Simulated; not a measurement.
# C4H12BNS: results and run times by method

C4H12BNS (SMILES CNB(C)CSC) has 19 atoms, and is taken here as neutral and with spin multiplicity 1. A run at the r²SCAN-D4/def2-SVP level (162 basis functions) finished in 2.5 s, on 4 threads of an Arm Neoverse V2. Every run below took under ten seconds.

Neighbour distances include: C–S 1.81 to 1.84 Å, C–N 1.45 Å, B–N 1.38 Å, B–C 1.59 to 1.60 Å. Single points, computed with an electronic-structure code. Each run used 4 threads of an Arm Neoverse V2.
- r²SCAN-D4 (def2-SVP, 162 functions; no search from other starts): 2.5 s; energy −637.01779 hartree
- HF (STO-3G, 51 functions): 0.24 s; energy −627.98020 hartree

No ratio is drawn from the two times, since the runs differ in settings.

The r²SCAN-D4/def2-SVP run was launched with `dft run input.yaml --threads 4 --pin off --max-ram 7830MiB --events-out events.jsonl --progress --plain --runs-dir runs`.

Times are wall-clock times, each measured once on a host shared with other jobs, which makes it rough. The times of the program are those of a development build of December 2026. Unless noted, its times include a search for a lower state from other starts. Results belong to these settings; their convergence is not shown here.
